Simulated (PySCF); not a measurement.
# C9H12O2S: results and run times by method

C9H12O2S (SMILES C#CC1CC2(C)CCC1S2(=O)=O) has 24 atoms, and is taken here as neutral and with spin multiplicity 1. An NMR calculation at the PBE0/pcSseg-1 level (271 basis functions) needed 3.3 min in PySCF, on 2 threads of an Intel Xeon at 2.5 GHz.

Neighbour distances: S–O 1.46 Å, C–S 1.82 to 1.84 Å, C–C 1.21 to 1.57 Å, C–H 1.07 to 1.10 Å. NMR calculations, run with PySCF 2.14.0 (with in-house routines). Settings: pcSseg-1 (271 functions); density fitting. Hardware for each run: 2 threads of an Intel Xeon at 2.5 GHz.
- PBE0 (also field gradients and fields on a grid): 3.3 min; mean C shielding 137.0 ppm, mean H shielding 29.39 ppm, HOMO–LUMO gap 8.17 eV
- ωB97X-D: 2.9 min; mean C shielding 137.1 ppm, mean H shielding 29.52 ppm, HOMO–LUMO gap 11.79 eV

No ratio is drawn from the two times, since the runs differ in settings.

Each time is the wall time of a single run on a shared host, where other jobs can slow it. The results hold for the settings shown, and need not be converged.
